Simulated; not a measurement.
How long does CCSD(T) take for CH3FInN?

CH3FInN has 7 atoms, and is taken here as neutral and with spin multiplicity 1. A run at the CCSD(T)/def2-TZVPP level (185 basis functions) needed 33 s, on 2 threads of an AMD EPYC 9R45 (Zen 5).

Neighbour distances include: In–F 2.04 Å, In–N 2.61 Å, C–N 1.26 Å, N–H 1.02 Å. Single points, computed with an electronic-structure code. Each one ran with 2 threads of an AMD EPYC 9R45 (Zen 5).

Method      Basis                         Energy (hartree)  Correlation energy (hartree)  HOMO–LUMO gap (eV)  Dipole (D)  Wall time  Notes
BLYP-D4     def2-TZVPP (185 functions)    −384.71105        –                             3.07                –           1.0 s      core potential
revPBE-D4   def2-TZVPP (185 functions)    −384.77679        –                             3.02                –           0.90 s     core potential
B97M-V      def2-TZVPP (185 functions)    −384.72443        –                             3.32                –           3.8 s      core potential
r²SCAN-D4   def2-TZVPP (185 functions)    −384.74256        –                             3.44                4.17        1.9 s      core potential; also forces
HF          ANO-RCC-VTZP (200 functions)  −6071.96824       –                             –                   4.66        11 s       scalar-relativistic; also forces
HSE06-D4    def2-TZVPP (185 functions)    −384.55044        –                             4.25                –           1.2 s      core potential
PBE0-D4     def2-TZVPP (185 functions)    −384.56115        –                             5.03                –           1.2 s      core potential
r²SCANh-D4  def2-TZVPP (185 functions)    −384.71615        –                             4.21                –           1.8 s      core potential
B2PLYP      def2-TZVPP (185 functions)    −384.42947        –                             –                   –           2.5 s      7 frozen orbitals; core potential
MP2         def2-QZVPP (343 functions)    −383.98842        −1.13837                      –                   –           7.0 s      7 frozen orbitals; core potential
RPA@PBE     def2-TZVPP (185 functions)    −384.13780        −1.35511                      –                   –           2.9 s      7 frozen orbitals; core potential
CCSD(T)     def2-TZVPP (185 functions)    −383.77807        −0.93855                      –                   –           33 s       7 frozen orbitals; core potential

At the same numerical settings on the same kind of machine, B2PLYP/def2-TZVPP took about 2.5 times as long as BLYP-D4/def2-TZVPP, RPA@PBE/def2-TZVPP about 2.9 times and CCSD(T)/def2-TZVPP about 33 times. No ratio to BLYP-D4/def2-TZVPP is drawn for r²SCAN-D4/def2-TZVPP or MP2/def2-QZVPP, since the runs differ in settings.

The CCSD(T)/def2-TZVPP run was launched with:
    dft run in.yaml --threads 2 --pin off --events-out ev --progress --plain --max-ram 4352MiB

Each time is the wall time of a single run on a shared host, where other jobs can slow it. The times of the program are those of a development build of December 2026. Unless noted, its times include a search for a lower state from other starts. Results belong to these settings; their convergence is not shown here.
